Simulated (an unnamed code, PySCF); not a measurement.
# What r²SCAN cost for C3H7BrSi2

C3H7BrSi2 (SMILES C#CC([SiH3])[SiH2]Br) has 13 atoms, and is taken here as neutral and with spin multiplicity 1. A run at the PBE0/def2-SVP level (145 basis functions) finished in PySCF.

Neighbour distances include: Si–Br 2.22 Å, Si–C 1.90 to 1.92 Å, C–C 1.20 to 1.44 Å, Si–H 1.45 to 1.46 Å. Single points, run with the unnamed code. Hardware for each run: 4 threads of an Arm Neoverse V1.

| Method | Basis | Energy (hartree) | Wall time | Notes |
| --- | --- | --- | --- | --- |
| r²SCAN-D4 | def2-SVP (145 functions) | −3270.93034 | 2.3 s | no search from other starts |
| HF | STO-3G (58 functions) | −3232.14929 | 0.26 s |  |

No cost ratio is given, since the runs differ in settings.

Another geometry was used too. Neighbour distances include: Si–Br 2.22 Å, Si–C 1.90 to 1.92 Å, C–C 1.20 to 1.44 Å, Si–H 1.46 to 1.47 Å. Single point, computed with PySCF 2.14.0 (with in-house routines). Settings: def2-SVP (145 functions); density fitting; continuum solvent, acetonitrile; PBE0. Result: energy −3270.37747 hartree, HOMO–LUMO gap 7.77 eV, dipole 2.59 D.

The r²SCAN-D4/def2-SVP run was launched with `dft run input.yaml --threads 4 --pin off --max-ram 7830MiB --events-out events.jsonl --progress --plain --runs-dir runs`.

Times are wall-clock times, each measured once on a shared host, where other jobs can slow it. The times of the unnamed code are those of a development build of December 2026. Unless noted, its times include a search for a lower state from other starts. Results belong to these settings; their convergence is not shown here.
